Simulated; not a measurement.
# The cost of calculations on BSiPH5

BSiPH5 (SMILES B[SiH]=[PH2+]) has 8 atoms, and is taken here with a charge of +1 and with spin multiplicity 1. A run at the r²SCAN-D4/def2-SVP level (75 basis functions) needed 0.80 s, on 1 thread of an Intel Xeon 6975P-C (Granite Rapids). Every run below took under ten seconds.

Neighbour distances include: Si–P 2.24 Å, B–Si 1.94 Å, P–H 1.40 Å, Si–H 1.47 Å. Single points, computed with an electronic-structure code. Hardware for each run: 1 thread of an Intel Xeon 6975P-C (Granite Rapids).

| Method | Basis | Energy (hartree) | HOMO–LUMO gap (eV) | Wall time | Notes |
| --- | --- | --- | --- | --- | --- |
| r²SCAN-D4 | def2-SVP (75 functions) | −658.04170 | 2.46 | 0.80 s | no search from other starts |
| HF | STO-3G (28 functions) | −649.57256 | – | 0.10 s |  |

No ratio is drawn from the two times, since the runs differ in settings.

The r²SCAN-D4/def2-SVP run was launched with `dft run input.yaml --threads 1 --pin off --max-ram 2610MiB --events-out events.jsonl --progress --plain --runs-dir runs`.

Times are wall-clock times, each measured once on a host shared with other jobs, which makes it rough. The times of the program are those of a development build of December 2026. Unless noted, its times include a search for a lower state from other starts. Results belong to these settings; their convergence is not shown here.
